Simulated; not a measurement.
# CH8GeOSi: results and run times by method

CH8GeOSi (SMILES O[SiH2][CH2][GeH3]) has 12 atoms, and is taken here as neutral and with spin multiplicity 1. A run at the CCSD(T)/def2-TZVPP level (264 basis functions) took 2.8 min, on 4 threads of an AMD EPYC 7B13 (Zen 3). Every run below took under five minutes.

Neighbour distances include: Ge–C 1.96 Å, Si–O 1.65 Å, Si–C 1.85 Å, Ge–H 1.54 Å. Single points, run with an electronic-structure code. Each run used 4 threads of an AMD EPYC 7B13 (Zen 3).

| Method | Basis | Energy (hartree) | Correlation energy (hartree) | HOMO–LUMO gap (eV) | Dipole (D) | Wall time | Notes |
| --- | --- | --- | --- | --- | --- | --- | --- |
| PBE-D4 | def2-TZVPP (264 functions) | −2484.13369 | – | 6.37 | 0.76 | 2.4 s | also forces |
| r²SCAN-D4 | def2-TZVPP (264 functions) | −2484.64671 | – | 7.19 | 0.79 | 4.2 s | also forces |
| B3LYP-D4 | def2-TZVPP (264 functions) | −2484.83457 | – | 8.25 | 0.78 | 4.8 s | also forces |
| PBE0-D4 | def2-TZVPP (264 functions) | −2484.23153 | – | 8.72 | – | 3.1 s |  |
| ωB97X-V | def2-TZVPP (264 functions) | −2484.47351 | – | 13.15 | – | 7.0 s |  |
| B2PLYP | def2-TZVPP (264 functions) | −2484.16302 | – | – | – | 5.5 s | 16 frozen orbitals |
| MP2 | def2-QZVPP (513 functions) | −2482.97455 | −1.11604 | – | – | 22 s | 16 frozen orbitals |
| CCSD(T) | def2-TZVPP (264 functions) | −2482.68481 | −0.88353 | – | – | 2.8 min | 16 frozen orbitals |

At the same numerical settings on the same kind of machine, r²SCAN-D4/def2-TZVPP took about 1.7 times as long as PBE-D4/def2-TZVPP, and B3LYP-D4/def2-TZVPP about 2.0 times. No ratio to PBE-D4/def2-TZVPP is drawn for the other higher levels, since the runs differ in settings.

The CCSD(T)/def2-TZVPP run was launched with `dft run in.yaml --threads 4 --pin off --events-out ev --progress --plain --max-ram 10444MiB`.

Times are wall-clock times, each measured once on a shared host, where other jobs can slow it. The program was a development build of December 2026, and later builds may differ in speed. Unless noted, its times include a search for a lower state from other starts. Results belong to these settings; their convergence is not shown here.
